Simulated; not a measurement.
# C5H5In: results and run times by method

C5H5In has 11 atoms, and is taken here with a charge of +1 and with spin multiplicity 2. A run at the CAM-B3LYP-D4/def2-TZVPP level (275 basis functions) took 24 s, on 4 threads of an AMD EPYC 7B13 (Zen 3).

Neighbour distances: In–C 2.09 to 2.13 Å, C–C 1.21 Å, C–H 1.07 to 1.09 Å. Single point with forces, computed with an electronic-structure code. Settings: STO-3G (57 functions); unrestricted. r²SCAN+rVV10 took 8.0 s on 4 threads of an AMD EPYC 7B13 (Zen 3). Result: energy −5875.63539 hartree.

Another geometry was used too. Neighbour distances: In–C 2.01 to 2.05 Å, C–C 1.16 Å, C–H 1.02 to 1.05 Å. The geometry need not be a minimum. Single point, computed with an electronic-structure code. Settings: def2-TZVPP (275 functions); unrestricted; density fitting; core potential. CAM-B3LYP-D4 took 24 s on 4 threads of an AMD EPYC 7B13 (Zen 3). Result: energy −383.09353 hartree.

The CAM-B3LYP-D4/def2-TZVPP run was launched with `dft run in.yaml --threads 4 --pin off --events-out ev --progress --plain --max-ram 10444MiB`.

Times are wall-clock times, each measured once on a host shared with other jobs, which makes it rough. The times of the program are those of a development build of December 2026. Unless noted, its times include a search for a lower state from other starts. Results belong to these settings; their convergence is not shown here.
